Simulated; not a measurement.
Timings for CHGaP: PBE, CCSDT(Q) and more

CHGaP has 4 atoms, and is taken here as neutral and with spin multiplicity 4, which need not be its ground state. A run at the CCSDT(Q)/cc-pVDZ level (64 basis functions) needed 3.5 min, on 1 thread of an Arm Neoverse V1. Every run below took under five minutes.

Neighbour distances: Ga–C 2.02 Å, C–P 1.63 Å, P–H 1.44 Å. Single points, computed with an electronic-structure code. Each run used 1 thread of an Arm Neoverse V1.

Method          Basis                   Energy (hartree)  Correlation energy (hartree)  Dipole (D)  Wall time  Notes
PBE             cc-pVDZ (64 functions)  −2304.20730       –                             –           5.5 s      unrestricted
r²SCAN          cc-pVDZ (64 functions)  −2304.64343       –                             1.98        13 s       unrestricted; also forces
HF              cc-pVDZ (64 functions)  −2302.25906       –                             –           12 s       unrestricted
B3LYP           cc-pVDZ (64 functions)  −2304.76684       –                             –           5.5 s      unrestricted
BHLYP           cc-pVDZ (64 functions)  −2304.64083       –                             –           6.0 s      unrestricted
ωB97X-V         cc-pVDZ (64 functions)  −2304.43207       –                             –           22 s       unrestricted
B2PLYP          cc-pVDZ (64 functions)  −2304.10744       –                             –           15 s       20 frozen orbitals; unrestricted
MP2             6-31G* (71 functions)   −2302.19539       −0.21703                      –           15 s       20 frozen orbitals; restricted open-shell
RPA@PBE         cc-pVDZ (64 functions)  −2302.67765       −0.48565                      –           8.0 s      20 frozen orbitals; unrestricted
SC-NEVPT2(5,7)  STO-3G (33 functions)   −2275.89773       –                             –           1.5 s      restricted open-shell; no search from other starts
CCSD(T)         cc-pVDZ (64 functions)  −2302.55553       −0.30324                      –           56 s       20 frozen orbitals; unrestricted; also forces
CCSDT(Q)        cc-pVDZ (64 functions)  −2302.55987       −0.30758                      –           3.5 min    20 frozen orbitals; unrestricted

No ratio to PBE/cc-pVDZ is drawn for the higher levels, because of different settings or searches for a lower state. Some correlated runs don't start from the lowest Hartree–Fock determinant. CCSDT(Q)/cc-pVDZ lies 4.34 millihartree below CCSD(T)/cc-pVDZ. The T1 diagnostic reaches 0.064, so coupled cluster is less dependable here than usual.

The CCSDT(Q)/cc-pVDZ run was launched with:
    dft run in.yaml --threads 1 --pin off --events-out ev --progress --plain --max-ram 2393MiB

Times are wall-clock times, each measured once on a host shared with other jobs, which makes it rough. The times of the program are those of a development build of December 2026. Unless noted, its times include a search for a lower state from other starts. Results belong to these settings; their convergence is not shown here.
